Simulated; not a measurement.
The cost of calculations on NaYSe2

The system is a crystal of composition NaYSe2. A run at the G₀W₀@PBE level (4 atoms, 4×4×4 k mesh) needed 2.3 min, on 2 threads of an Intel Xeon 6975P-C (Granite Rapids). Every run below took under ten minutes.

Cell: 4 atoms, space group R-3m, edges of 7.325 Å, angles of 32.8°, 25.61 Å³ per atom. Single points, run with an electronic-structure code. Settings: no spin polarisation. Hardware for each run: 2 threads of an Intel Xeon 6975P-C (Granite Rapids).

Method    Basis        k mesh  Gap (eV)  Pressure (GPa)  Largest force (eV/Å)  Wall time  Notes
PBE       PAW, 420 eV  8×8×8   1.86      0.6             0.008                 4.0 s      also forces, stress, bands on a path and fields on a grid
r²SCAN    PAW, 500 eV  8×8×8   2.29      0.0             0.001                 6.7 s      also forces, stress and bands on a path
G₀W₀@PBE  PAW, 420 eV  4×4×4   3.09      –               –                     2.3 min    305 empty bands; screening to 120 eV; contour deformation

No ratio to PBE is drawn for r²SCAN or G₀W₀@PBE, since the runs differ in settings. The 3.09 eV of G₀W₀@PBE is a quasiparticle gap; its starting point has 1.85 eV.

Starting cell: 4 atoms, space group R-3m, edges of 7.400 Å, angles of 32.5°, 26.02 Å³ per atom. Relaxations of cell and atoms, run with an electronic-structure code. Settings: a 6×6×6 k mesh; no spin polarisation. Hardware for each run: 2 threads of an Intel Xeon 6975P-C (Granite Rapids).

Method  Basis        Relaxed volume (Å³/atom)  Gap (eV)  Wall time  Notes
PBEsol  PAW, 420 eV  24.92                     1.72      8.3 s
r²SCAN  PAW, 500 eV  25.61                     2.29      17 s       also fields on a grid

No cost ratio is given, since the runs differ in settings.

Another cell: 4 atoms, space group R-3m, edges of 4.054, 4.054 and 7.172 Å, angles of 73.6°, 106.4° and 120°, 24.13 Å³ per atom. Single point with forces, stress, bands on a path, DOS, Bader charges, populations and fields on a grid, computed with an electronic-structure code. Settings: plane waves to 500 eV with PAW; a 6×6×6 k mesh; no spin polarisation. r²SCANh took 7.5 min on 2 threads of an Arm Neoverse V2. Result: gap 2.80 eV, pressure 4.1 GPa, largest force 0.565 eV/Å.

The forces show that the atoms are well away from equilibrium.

The G₀W₀@PBE run was launched with:
    dft run input.yaml --threads 2 --pin off --max-ram 2211MiB --backend cpu --events-out ev --progress --plain --runs-dir out

Times are wall-clock times, each measured once on a shared host, where other jobs can slow it. The program was a development build of December 2026, and later builds may differ in speed. Gaps are read on the k mesh, which can miss the band edges. The results hold for the settings shown, and need not be converged.
